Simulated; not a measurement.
# Si2N2H8SO at 8 levels of theory: results, times and hardware

Si2N2H8SO (SMILES N[SiH2]S[SiH](N)O) has 14 atoms, and is taken here as neutral and with spin multiplicity 1. A run at the CCSD(T)/def2-TZVPP level (331 basis functions) took 25 s, on one NVIDIA H100 GPU and 2 threads of an AMD EPYC 7R13 (Zen 3). Every run below took under a minute.

Neighbour distances include: Si–S 2.12 to 2.18 Å, Si–O 1.63 Å, Si–N 1.69 to 1.74 Å, Si–H 1.48 to 1.49 Å. Single points, computed with an electronic-structure code. Each run used one NVIDIA H100 GPU and 2 threads of an AMD EPYC 7R13 (Zen 3).

| Method | Basis | Energy (hartree) | Correlation energy (hartree) | HOMO–LUMO gap (eV) | Dipole (D) | Wall time | Notes |
| --- | --- | --- | --- | --- | --- | --- | --- |
| PBE-D4 | def2-TZVPP (331 functions) | −1166.34341 | – | 5.55 | 1.70 | 39 s | also forces |
| r²SCAN-D4 | def2-TZVPP (331 functions) | −1166.85183 | – | 6.32 | 1.75 | 29 s | also forces |
| PBE0-D4 | def2-TZVPP (331 functions) | −1166.44268 | – | 7.58 | – | 15 s |  |
| ωB97M-V | def2-TZVPP (331 functions) | −1166.89210 | – | 11.29 | 1.77 | 21 s | also forces |
| ωB97X-V | def2-TZVPP (331 functions) | −1166.81102 | – | 11.83 | – | 18 s |  |
| B2PLYP | def2-TZVPP (331 functions) | −1166.51937 | – | – | – | 19 s | 18 frozen orbitals |
| MP2 | def2-QZVPP (621 functions) | −1165.34610 | −1.18224 | – | – | 19 s | 18 frozen orbitals |
| CCSD(T) | def2-TZVPP (331 functions) | −1165.31913 | −1.19434 | – | – | 25 s | 18 frozen orbitals |

No ratio to PBE-D4/def2-TZVPP is drawn for the higher levels, because of different settings or a GPU on a shared host. A busy host probably lengthened these runs.

The CCSD(T)/def2-TZVPP run was launched with `dft run in.yaml --threads 2 --pin off --events-out ev --progress --plain --max-ram 32768MiB --backend cuda --devices 0, --max-vram 18GiB`.

Each time is the wall time of a single run on a shared host, where other jobs can slow it. Other jobs may have used the GPU too. The times of the program are those of a development build of December 2026. Unless noted, its times include a search for a lower state from other starts. The results hold for the settings shown, and need not be converged.
